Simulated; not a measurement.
# How long does r²SCAN take for W3SeS5?

The system is a crystal of composition W3SeS5. A relaxation of cell and atoms at the r²SCAN level (9 atoms, 6×6×4 k mesh) took 3.8 min, on 2 threads of an Arm Neoverse V2.

Starting cell: 9 atoms, space group Cm, edges of 5.550, 5.550 and 6.865 Å, angles of 82.3°, 74.4° and 60°, 19.60 Å³ per atom. Relaxation of cell and atoms, computed with an electronic-structure code. Settings: plane waves to 500 eV with PAW; a 6×6×4 k mesh; no spin polarisation. r²SCAN took 3.8 min on 2 threads of an Arm Neoverse V2. Result: relaxed volume 19.65 Å³/atom, gap 1.34 eV.

Starting cell: 9 atoms, space group Cm, edges of 5.487, 5.487 and 6.686 Å, angles of 82.1°, 74.1° and 60°, 18.63 Å³ per atom. Relaxation of cell and atoms, run with an electronic-structure code. Settings: plane waves to 420 eV with PAW; a 6×6×4 k mesh; no spin polarisation. PBEsol took 2.0 min on 2 threads of an Intel Xeon Platinum 8488C (Sapphire Rapids). Result: relaxed volume 18.66 Å³/atom, gap 1.08 eV.

The r²SCAN run was launched with `dft run input.yaml --threads 2 --pin off --max-ram 5120MiB --backend cpu --events-out ev --progress --plain --runs-dir out`.

Each time is the wall time of a single run on a shared host, where other jobs can slow it. The program was a development build of December 2026, and later builds may differ in speed. Gaps are read on the k mesh, which can miss the band edges. Results belong to these settings; their convergence is not shown here.
